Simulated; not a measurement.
# The cost of calculations on MoH4O5

MoH4O5 has 10 atoms, and is taken here as neutral and with spin multiplicity 1. A run at the CCSD(T)/def2-SVP level (121 basis functions) took 22 s, on 4 threads of an Arm Neoverse V2, building on an earlier run. Every run below took under a minute.

Neighbour distances: Mo–O 1.68 to 2.32 Å, O–O 1.46 Å, Mo–H 1.71 Å, O–H 0.97 to 0.99 Å. Single points, computed with an electronic-structure code. Settings: no search from other starts. Hardware for each run: 4 threads of an Arm Neoverse V2.

| Method | Basis | Energy (hartree) | Correlation energy (hartree) | HOMO–LUMO gap (eV) | Dipole (D) | Wall time | Notes |
| --- | --- | --- | --- | --- | --- | --- | --- |
| PBE-D4 | def2-TZVP (219 functions) | −446.62156 | – | 3.31 | – | 1.9 s | core potential; started from an earlier run |
| r²SCAN-D4 | def2-TZVP (219 functions) | −446.81731 | – | 3.63 | 3.89 | 4.1 s | core potential; started from an earlier run; also forces |
| HF | STO-3G (56 functions) | −4307.53271 | – | 12.80 | – | 0.30 s |  |
| PBE0-D4 | def2-TZVP (219 functions) | −446.51882 | – | 5.52 | – | 2.6 s | core potential; started from an earlier run |
| ωB97M-V | def2-TZVP (219 functions) | −446.71392 | – | 10.00 | – | 8.5 s | core potential; started from an earlier run |
| PBE-QIDH | def2-TZVP (219 functions) | −446.35896 | – | – | – | 4.9 s | 5 frozen orbitals; core potential; started from an earlier run |
| MP2 | def2-TZVP (219 functions) | −446.00688 | −1.76456 | – | – | 2.7 s | 5 frozen orbitals; core potential; started from an earlier run |
| RPA@PBE | def2-TZVP (219 functions) | −446.65510 | −2.53097 | – | – | 4.9 s | 5 frozen orbitals; core potential; started from an earlier run |
| CCSD(T) | def2-SVP (121 functions) | −445.18054 | −1.44238 | – | – | 22 s | 5 frozen orbitals; core potential; started from an earlier run |

No ratio to PBE-D4/def2-TZVP is drawn for the higher levels, because of different settings or a start from an earlier run.

The CCSD(T)/def2-SVP run was launched with `dft run in.yaml --threads 4 --pin off --events-out ev --progress --plain --max-ram 8704MiB`.

Each time is the wall time of a single run on a host shared with other jobs, which makes it rough. The times of the program are those of a development build of December 2026. Results belong to these settings; their convergence is not shown here.
